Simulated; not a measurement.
# Timings for C4H8F2S: r²SCAN, CCSD(T) and more

C4H8F2S (SMILES CSCC(C)(F)F) has 15 atoms, and is taken here as neutral and with spin multiplicity 1. A run at the CCSD(T)/def2-SVP level (142 basis functions) needed 27 s, on 4 threads of an Arm Neoverse V2. Every run below took under a minute.

Neighbour distances: C–S 1.82 Å, C–F 1.37 to 1.38 Å, C–C 1.51 to 1.53 Å, C–H 1.10 Å. Single points, run with an electronic-structure code. Each one ran with 4 threads of an Arm Neoverse V2.

| Method | Basis | Energy (hartree) | Correlation energy (hartree) | Wall time | Notes |
| --- | --- | --- | --- | --- | --- |
| MP2 | def2-TZVPP (340 functions) | −754.06941 | −1.36237 | 7.2 s | 11 frozen orbitals |
| CCSD(T) | def2-SVP (142 functions) | −753.30549 | −1.16050 | 27 s | 11 frozen orbitals |

No ratio is drawn from the two times, since the runs differ in settings.

Another geometry was used too. Neighbour distances: C–S 1.81 to 1.82 Å, C–F 1.36 to 1.37 Å, C–C 1.51 to 1.52 Å, C–H 1.08 to 1.09 Å. Single point, run with an electronic-structure code. Settings: def2-SVP (142 functions); no search from other starts. r²SCAN-D4 took 1.6 s on 4 threads of an Arm Neoverse V2. Result: energy −754.52361 hartree.

The CCSD(T)/def2-SVP run was launched with `dft run input.yaml --threads 4 --pin off --max-ram 7830MiB --events-out events.jsonl --progress --plain --runs-dir runs`.

Each time is the wall time of a single run on a shared host, where other jobs can slow it. The times of the program are those of a development build of December 2026. Unless noted, its times include a search for a lower state from other starts. The results hold for the settings shown, and need not be converged.
